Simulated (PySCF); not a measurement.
# What PBE0 and B3LYP cost for C4H7ClO2

C4H7ClO2 (SMILES COC(C)C(=O)Cl) has 14 atoms, and is taken here as neutral and with spin multiplicity 1. A TDDFT calculation at the B3LYP/def2-SVPD level (209 basis functions) took 29 s in PySCF, on 1 thread of an Arm Neoverse V2. Every run below took under a minute.

Neighbour distances: C–Cl 1.75 Å, C–O 1.18 to 1.46 Å, C–C 1.52 to 1.54 Å, C–H 1.09 to 1.18 Å. TDDFT calculation with polarisability and fields on a grid, run with PySCF 2.14.0 (with in-house routines). Settings: def2-SVPD (209 functions); density fitting. B3LYP (5 singlets and 2 triplets) took 29 s on 1 thread of an Arm Neoverse V2. Result: lowest singlet excitation 4.81 eV, HOMO–LUMO gap 6.20 eV.

The geometry is the same as above. NMR calculation with field gradients and fields on a grid, run with PySCF 2.14.0 (with in-house routines). Settings: pcSseg-1 (161 functions); density fitting. PBE0 took 20 s on 1 thread of an Arm Neoverse V2. Result: mean C shielding 91.4 ppm, mean H shielding 27.60 ppm, HOMO–LUMO gap 6.77 eV.

Times are wall-clock times, each measured once on a host shared with other jobs, which makes it rough. Results belong to these settings; their convergence is not shown here.
